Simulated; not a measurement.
# Timings for Cu4B: PBE, CCSD(T) and more

Cu4B has 5 atoms, and is taken here as neutral and with spin multiplicity 2. A run at the CCSD(T)/def2-SVP level (138 basis functions) needed 41 s, on 4 threads of an Intel Xeon Platinum 8581C (Emerald Rapids), building on an earlier run.

Neighbour distances: Cu–Cu 2.35 to 2.48 Å, Cu–B 1.95 to 2.12 Å. Single points, run with an electronic-structure code. Settings: unrestricted; no search from other starts. Each run used 4 threads of an Intel Xeon Platinum 8581C (Emerald Rapids).

| Method | Basis | Energy (hartree) | Correlation energy (hartree) | Dipole (D) | Wall time | Notes |
| --- | --- | --- | --- | --- | --- | --- |
| PBE-D4 | def2-TZVP (211 functions) | −6585.99102 | – | 0.94 | 4.2 s | started from an earlier run; also forces |
| revPBE-D4 | def2-TZVP (211 functions) | −6586.60160 | – | – | 3.9 s | started from an earlier run |
| r²SCAN-D4 | def2-TZVP (211 functions) | −6586.91184 | – | – | 11 s | started from an earlier run |
| HF | STO-3G (77 functions) | −6506.32256 | – | – | 8.5 s |  |
| PBE0-D4 | def2-TZVP (211 functions) | −6585.93844 | – | – | 9.5 s | started from an earlier run |
| PBE-QIDH | def2-TZVP (211 functions) | −6584.78050 | – | – | 18 s | 37 frozen orbitals; started from an earlier run |
| MP2 | def2-TZVP (211 functions) | −6582.21674 | −1.90668 | – | 12 s | 37 frozen orbitals; started from an earlier run |
| RPA@PBE | def2-TZVP (211 functions) | −6582.48896 | −2.41103 | – | 8.0 s | 37 frozen orbitals; started from an earlier run |
| CCSD(T) | def2-SVP (138 functions) | −6580.70306 | −1.33905 | – | 41 s | 37 frozen orbitals; started from an earlier run |

No ratio to PBE-D4/def2-TZVP is drawn for the higher levels, since the runs differ in settings. ⟨S²⟩ of the unrestricted determinant reaches 6.74, against 0.75 for a pure spin state. The T1 diagnostic reaches 0.054, so coupled cluster is less dependable here than usual.

The CCSD(T)/def2-SVP run was launched with `dft run in.yaml --threads 4 --pin off --events-out ev --progress --plain --max-ram 4787MiB`.

Each time is the wall time of a single run on a host shared with other jobs, which makes it rough. The program was a development build of December 2026, and later builds may differ in speed. Results belong to these settings; their convergence is not shown here.
